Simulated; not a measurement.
The cost of calculations on C2H5Ge

C2H5Ge (SMILES C[CH2][Ge]) has 8 atoms, and is taken here as neutral and with spin multiplicity 2. A run at the CCSD(T)/def2-SVP level (85 basis functions) finished in 20 s, on 2 threads of an Arm Neoverse V1. Every run below took under a minute.

Neighbour distances: Ge–C 2.00 Å, C–C 1.53 Å, C–H 1.10 to 1.11 Å. Single points, computed with an electronic-structure code. Settings: unrestricted. Each run used 2 threads of an Arm Neoverse V1.

Method   Basis                       Energy (hartree)  Correlation energy (hartree)  Dipole (D)  Wall time  Notes
PBE0     def2-TZVPD (173 functions)  −2155.82878       –                             0.93        19 s       also forces
MP2      def2-TZVPP (180 functions)  −2154.55782       −0.56230                      –           17 s       11 frozen orbitals
CCSD(T)  def2-SVP (85 functions)     −2154.17660       −0.53021                      –           20 s       11 frozen orbitals

No ratio to PBE0/def2-TZVPD is drawn for MP2/def2-TZVPP or CCSD(T)/def2-SVP, since the runs differ in settings.

Another geometry was used too. Neighbour distances: Ge–C 2.04 Å, C–C 1.53 Å, C–H 1.09 to 1.10 Å. Single point, run with an electronic-structure code. Settings: def2-SVP (85 functions); unrestricted; no search from other starts. r²SCAN-D4 took 6.3 s on 2 threads of an Arm Neoverse V1. Result: energy −2155.78102 hartree.

The CCSD(T)/def2-SVP run was launched with:
    dft run input.yaml --threads 2 --pin off --max-ram 4350MiB --events-out events.jsonl --progress --plain --runs-dir runs

Times are wall-clock times, each measured once on a shared host, where other jobs can slow it. The program was a development build of December 2026, and later builds may differ in speed. Unless noted, its times include a search for a lower state from other starts. Results belong to these settings; their convergence is not shown here.
